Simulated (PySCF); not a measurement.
# C5H9BO2 at 2 levels of theory: results, times and hardware

C5H9BO2 (SMILES OB(O)C1CC2CC21) has 17 atoms, and is taken here as neutral and with spin multiplicity 1. An NMR calculation at the B3LYP/pcSseg-1 level (181 basis functions) took 25 s in PySCF, on 1 thread of an Arm Neoverse V1.

Neighbour distances include: B–O 1.36 to 1.37 Å, C–C 1.50 to 1.56 Å, B–C 1.58 Å, O–H 0.96 Å. NMR calculations, computed with PySCF 2.14.0 (with in-house routines). Settings: pcSseg-1 (181 functions); density fitting. Each run used 1 thread of an Arm Neoverse V1.

| Method | Mean C shielding (ppm) | Mean H shielding (ppm) | HOMO–LUMO gap (eV) | Wall time | Notes |
| --- | --- | --- | --- | --- | --- |
| B3LYP | 160.8 | 29.60 | 7.60 | 25 s |  |
| PBE0 | 167.2 | 29.31 | 8.38 | 23 s | continuum solvent, chloroform |

No cost ratio is given, since the runs differ in settings.

Times are wall-clock times, each measured once on a shared host, where other jobs can slow it. Results belong to these settings; their convergence is not shown here.
